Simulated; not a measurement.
# SnGe5H12 at 2 levels of theory: results, times and hardware

SnGe5H12 has 18 atoms, and is taken here as neutral and with spin multiplicity 3, which need not be its ground state. A run at the PBE0-D4/def2-SVP level (246 basis functions) took 2.8 min, on 4 threads of an Arm Neoverse V1. Every run below took under five minutes.

Neighbour distances: Sn–Ge 2.61 Å, Ge–Ge 2.43 Å, Sn–H 1.72 Å, Ge–H 1.54 Å. Single points, computed with an electronic-structure code. Settings: def2-SVP (246 functions); unrestricted; no search from other starts; core potential. Each run used 4 threads of an Arm Neoverse V1.
- PBE-D4 (started from an earlier run): 41 s; energy −10603.50964 hartree
- PBE0-D4: 2.8 min; energy −10603.80070 hartree

No ratio is drawn from the two times, since the runs differ in settings.

The PBE0-D4 run was launched with `dft run in.yaml --threads 4 --pin off --events-out ev --progress --plain --max-ram 6963MiB`.

Each time is the wall time of a single run on a host shared with other jobs, which makes it rough. The program was a development build of December 2026, and later builds may differ in speed. The results hold for the settings shown, and need not be converged.
